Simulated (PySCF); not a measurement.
# What KT3 and PBE0 cost for CH2F3N

CH2F3N (SMILES NC(F)(F)F) has 7 atoms, and is taken here as neutral and with spin multiplicity 1. An NMR calculation at the PBE0/pcSseg-2 level (208 basis functions) needed 22 s in PySCF, on 1 thread of an Arm Neoverse N1.

Neighbour distances: C–F 1.33 to 1.36 Å, C–N 1.39 Å, N–H 1.01 Å. NMR calculations, run with PySCF 2.14.0 (with in-house routines). Settings: pcSseg-2 (208 functions); density fitting. Each run used 1 thread of an Arm Neoverse N1.
- KT3: 28 s; mean C shielding 48.0 ppm, mean H shielding 29.31 ppm, HOMO–LUMO gap 6.83 eV
- B97-2: 21 s; mean C shielding 49.8 ppm, mean H shielding 29.29 ppm, HOMO–LUMO gap 9.07 eV
- PBE0 (also field gradients): 22 s; mean C shielding 49.1 ppm, mean H shielding 29.18 ppm, HOMO–LUMO gap 9.34 eV
- ωB97X-D: 26 s; mean C shielding 49.0 ppm, mean H shielding 29.27 ppm, HOMO–LUMO gap 13.05 eV

With matching settings and hardware, ωB97X-D took about as long as KT3. No ratio to KT3 is drawn for PBE0, since the runs differ in settings.

Each time is the wall time of a single run on a shared host, where other jobs can slow it. Results belong to these settings; their convergence is not shown here.
